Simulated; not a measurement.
# Timings for C2H3F3GaN: BLYP, CCSD(T) and more

C2H3F3GaN (SMILES CC#[N+][Ga-]([F])([F])[F]) has 10 atoms, and is taken here as neutral and with spin multiplicity 1. A run at the CCSD(T)/def2-SVP level (131 basis functions) took 21 s, on 4 threads of an Arm Neoverse V2.

Neighbour distances include: Ga–F 1.75 Å, Ga–N 2.05 Å, C–N 1.14 Å, C–C 1.44 Å. Single points, run with an electronic-structure code. Each one ran with 4 threads of an Arm Neoverse V2.

| Method | Basis | Energy (hartree) | Correlation energy (hartree) | HOMO–LUMO gap (eV) | Dipole (D) | Wall time | Notes |
| --- | --- | --- | --- | --- | --- | --- | --- |
| BLYP-D4 | def2-TZVPP (276 functions) | −2357.51039 | – | 5.66 | – | 2.0 s |  |
| revPBE-D4 | def2-TZVPP (276 functions) | −2357.21912 | – | 5.60 | – | 2.0 s |  |
| B97M-V | def2-TZVPP (276 functions) | −2357.00202 | – | 6.57 | – | 10 s |  |
| r²SCAN-D4 | def2-TZVPP (276 functions) | −2357.28352 | – | 6.32 | 9.90 | 5.5 s | also forces |
| BHLYP-D4 | def2-TZVPP (276 functions) | −2357.28783 | – | 11.99 | – | 3.9 s |  |
| HSE06-D4 | def2-TZVPP (276 functions) | −2356.77356 | – | 7.95 | – | 4.0 s |  |
| PBE0-D4 | def2-TZVPP (276 functions) | −2356.79336 | – | 8.75 | – | 3.7 s |  |
| B2PLYP | def2-TZVPP (276 functions) | −2356.86983 | – | – | – | 7.0 s | 15 frozen orbitals |
| MP2 | def2-TZVPP (276 functions) | −2355.33623 | −1.48356 | – | – | 4.5 s | 15 frozen orbitals |
| RPA@PBE | def2-TZVPP (276 functions) | −2355.98863 | −2.24010 | – | – | 6.0 s | 15 frozen orbitals |
| CCSD(T) | def2-SVP (131 functions) | −2354.29735 | −1.23015 | – | – | 21 s | 15 frozen orbitals |

With matching settings and hardware, B2PLYP/def2-TZVPP took about 3.5 times as long as BLYP-D4/def2-TZVPP, MP2/def2-TZVPP about 2.3 times and RPA@PBE/def2-TZVPP about 3.0 times. No ratio to BLYP-D4/def2-TZVPP is drawn for r²SCAN-D4/def2-TZVPP or CCSD(T)/def2-SVP, since the runs differ in settings.

The CCSD(T)/def2-SVP run was launched with `dft run in.yaml --threads 4 --pin off --events-out ev --progress --plain --max-ram 11315MiB`.

Times are wall-clock times, each measured once on a host shared with other jobs, which makes it rough. The times of the program are those of a development build of December 2026. Unless noted, its times include a search for a lower state from other starts. Results belong to these settings; their convergence is not shown here.
